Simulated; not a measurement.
# Timings for Zr2Se4: PBE, HSE06 and more

The system is a slab of composition Zr2Se4. A run at the HSE06 level (6 atoms, 6×6×1 k mesh) finished in 7.0 min, on 4 threads of an Intel Xeon at 2.7 GHz. Every run below took under ten minutes.

Cell: 6 atoms, edges of 3.746, 3.746 and 44.465 Å, angles of 90°, 90° and 120°. Single points with bands on a path, run with an electronic-structure code. Settings: plane waves to 420 eV with PAW; no spin polarisation.

| Method | k mesh | Gap (eV) | Largest force (eV/Å) | Wall time | Hardware | Notes |
| --- | --- | --- | --- | --- | --- | --- |
| LDA | 12×12×1 | 0.19 | 0.457 | 38 s | 2 threads, Intel Xeon at 2.7 GHz | also forces and stress |
| PBE-D3(BJ) | 6×6×1 | 0.25 | 0.022 | 6.3 s | 4 threads, Intel Xeon at 2.7 GHz | also forces and stress |
| HSE06 | 6×6×1 | 0.90 | – | 7.0 min | 4 threads, Intel Xeon at 2.7 GHz | also fields on a grid |

No ratio to PBE-D3(BJ) is drawn for HSE06, since the runs differ in settings. From PBE-D3(BJ) to HSE06 the gap goes from 0.25 to 0.90 eV.

The HSE06 run was launched with `dft run input.yaml --threads 4 --pin off --max-ram 10240MiB --backend cpu --events-out ev --progress --plain --runs-dir out`.

Each time is the wall time of a single run on a shared host, where other jobs can slow it. The program was a development build of December 2026, and later builds may differ in speed. Gaps lie between the cell's highest filled and lowest empty level on the k mesh. The results hold for the settings shown, and need not be converged.
